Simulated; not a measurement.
Mg3ZnS4: results and run times by method

The system is a periodic cell of composition Mg3ZnS4. A run at the HSE06 level (64 atoms, 1×1×1 shifted k mesh) took 74 s, on one NVIDIA H100 GPU and 4 threads of an AMD EPYC 7R13 (Zen 3).

Cell: 64 atoms, space group P1, edges of 11.156 Å, angles of 90°, 21.70 Å³ per atom. Single point with forces, populations, fields on a grid and analysis of states, run with an electronic-structure code. Settings: plane waves to 420 eV with PAW; a 1×1×1 shifted k mesh; no spin polarisation; symmetry off. HSE06 took 74 s on one NVIDIA H100 GPU and 4 threads of an AMD EPYC 7R13 (Zen 3). Result: gap 4.98 eV, largest force 0.233 eV/Å.

Starting cell: 64 atoms, space group P1, edges of 11.155 Å, angles of 90°, 21.69 Å³ per atom. Relaxation of the atoms and part of the cell, computed with an electronic-structure code. Further output: populations and fields on a grid. Settings: plane waves to 420 eV with PAW; a 1×1×1 shifted k mesh; no spin polarisation; symmetry off. PBEsol took 28 s on one NVIDIA H100 GPU and 4 threads of an AMD EPYC 7R13 (Zen 3). Result: relaxed volume 21.70 Å³/atom, gap 3.70 eV.

The HSE06 run was launched with:
    dft run in.yaml --threads 4 --pin off --max-ram 42750MiB --runs-dir r --events-out ev --progress --plain --backend cuda --devices 0, --max-vram 37GiB

Each time is the wall time of a single run on a host shared with other jobs, which makes it rough. Other jobs may have used the GPU too. The program was a development build of December 2026, and later builds may differ in speed. Gaps are read on the k mesh, which can miss the band edges. The results hold for the settings shown, and need not be converged.
